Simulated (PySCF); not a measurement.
# What KT2 and PBE0 cost for C5H9N3Si2

C5H9N3Si2 has 19 atoms, and is taken here as neutral and with spin multiplicity 1. An NMR calculation at the PBE0/pcSseg-1 level (229 basis functions) finished in 1.8 min in PySCF, on 1 thread of an Arm Neoverse N1. Every run below took under five minutes.

Neighbour distances include: Si–Si 2.54 Å, Si–N 1.74 to 1.75 Å, Si–C 1.89 Å, C–N 1.33 to 1.34 Å. NMR calculations, computed with PySCF 2.14.0 (with in-house routines). Settings: pcSseg-1 (229 functions); density fitting. Hardware for each run: 1 thread of an Arm Neoverse N1.
- KT2: 1.7 min; mean C shielding 48.1 ppm, mean H shielding 25.71 ppm, HOMO–LUMO gap 3.51 eV
- PBE0 (also field gradients and fields on a grid): 1.8 min; mean C shielding 38.1 ppm, mean H shielding 25.74 ppm, HOMO–LUMO gap 5.71 eV

No cost ratio is given, since the runs differ in settings.

Each time is the wall time of a single run on a host shared with other jobs, which makes it rough. Results belong to these settings; their convergence is not shown here.
